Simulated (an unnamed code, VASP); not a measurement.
# How long does r²SCAN take for BaGe2Te3?

The system is a crystal of composition BaGe2Te3. A relaxation of cell and atoms at the r²SCAN+rVV10 level (6 atoms, 6×6×2 k mesh) finished in 1.7 h in VASP, with 1 MPI rank on an Intel Xeon.

Starting cell: 6 atoms, space group P3m1, edges of 5.105, 5.105 and 10.240 Å, angles of 90°, 90° and 120°, 38.52 Å³ per atom. Relaxation of cell and atoms, run with VASP 6.6.1. Settings: plane waves to 550 eV with PAW (Ba_sv, Ge_d, Te); a 6×6×2 k mesh; no spin polarisation. r²SCAN+rVV10 took 1.7 h with 1 MPI rank on an Intel Xeon. Result: relaxed volume 39.68 Å³/atom, gap 0.81 eV.

The time of r²SCAN+rVV10 includes a first relaxation with PBE, which took 23 min.

Starting cell: 6 atoms, space group P1, edges of 5.216, 5.163 and 10.327 Å, angles of 90.1°, 89.8° and 121°, 39.72 Å³ per atom. Relaxation of cell and atoms, run with the unnamed code. Settings: plane waves to 420 eV with PAW; a 6×6×2 k mesh; no spin polarisation; PBEsol. Result: relaxed volume 31.26 Å³/atom, gap 0.97 eV.

Each step of the r²SCAN+rVV10 run was launched with `mpirun -np 1 vasp_std > vasp.out`.

Times are wall-clock times, each measured once on a host shared with other jobs, which makes it rough. The unnamed code was a development build of December 2026. Gaps are read on the k mesh, which can miss the band edges. Results belong to these settings; their convergence is not shown here.
